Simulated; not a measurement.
Si2N3H9 at 8 levels of theory: results, times and hardware

Si2N3H9 (SMILES N[SiH](N)N[SiH3]) has 14 atoms, and is taken here as neutral and with spin multiplicity 1. A run at the CCSD(T)/def2-TZVPP level (303 basis functions) finished in 17 min, on 4 threads of an Arm Neoverse V1.

Neighbour distances: Si–N 1.71 to 1.73 Å, Si–H 1.49 Å, N–H 1.01 Å. Single points, run with an electronic-structure code. Hardware for each run: 4 threads of an Arm Neoverse V1.

Method     Basis                       Energy (hartree)  Correlation energy (hartree)  HOMO–LUMO gap (eV)  Dipole (D)  Wall time  Notes
PBE-D4     def2-TZVPP (303 functions)  −748.36623        –                             5.43                2.25        3.9 s      also forces
r²SCAN-D4  def2-TZVPP (303 functions)  −748.72979        –                             6.25                2.27        7.0 s      also forces
PBE0-D4    def2-TZVPP (303 functions)  −748.44082        –                             7.68                –           4.7 s
ωB97M-V    def2-TZVPP (303 functions)  −748.75907        –                             11.55               2.25        16 s       also forces
ωB97X-V    def2-TZVPP (303 functions)  −748.73101        –                             12.04               –           11 s
B2PLYP     def2-TZVPP (303 functions)  −748.50069        –                             –                   –           8.0 s      13 frozen orbitals
MP2        def2-QZVPP (581 functions)  −747.67008        −0.95861                      –                   –           47 s       13 frozen orbitals
CCSD(T)    def2-TZVPP (303 functions)  −747.66316        −0.97923                      –                   –           17 min     13 frozen orbitals

With matching settings and hardware, r²SCAN-D4/def2-TZVPP took about 1.8 times as long as PBE-D4/def2-TZVPP, and ωB97M-V/def2-TZVPP about 4.1 times. No ratio to PBE-D4/def2-TZVPP is drawn for the other higher levels, since the runs differ in settings.

The CCSD(T)/def2-TZVPP run was launched with:
    dft run in.yaml --threads 4 --pin off --events-out ev --progress --plain --max-ram 10444MiB

Each time is the wall time of a single run on a host shared with other jobs, which makes it rough. The times of the program are those of a development build of December 2026. Unless noted, its times include a search for a lower state from other starts. Results belong to these settings; their convergence is not shown here.
